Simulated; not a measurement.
# The cost of calculations on Ni8Si6P

The system is a supercell of composition Ni8Si6P. A run at the r²SCAN level (15 atoms, 4×4×4 k mesh) took 9.9 s, on one NVIDIA H100 GPU and 2 threads of an AMD EPYC 7R13 (Zen 3).

Cell: 15 atoms, edges of 6.549, 7.599 and 6.160 Å, angles of 55.7°, 73.4° and 51°, 13.03 Å³ per atom. Single points with forces, computed with an electronic-structure code. Settings: a 4×4×4 k mesh; no spin polarisation. Hardware for each run: one NVIDIA H100 GPU and 2 threads of an AMD EPYC 7R13 (Zen 3).

| Method | Basis | Gap (eV) | Largest force (eV/Å) | Wall time |
| --- | --- | --- | --- | --- |
| LDA | PAW (an earlier set), 420 eV | none | 0.280 | 6.5 s |
| PBEsol | PAW (an earlier set), 420 eV | none | 0.119 | 4.8 s |
| r²SCAN | PAW (an earlier set), 500 eV | none | 0.239 | 9.9 s |

No ratio to LDA is drawn for r²SCAN, since the runs differ in settings.

Times are wall-clock times, each measured once on a host shared with other jobs, which makes it rough. Other jobs may have used the GPU too. The times of the program are those of a development build of December 2026. The results hold for the settings shown, and need not be converged.
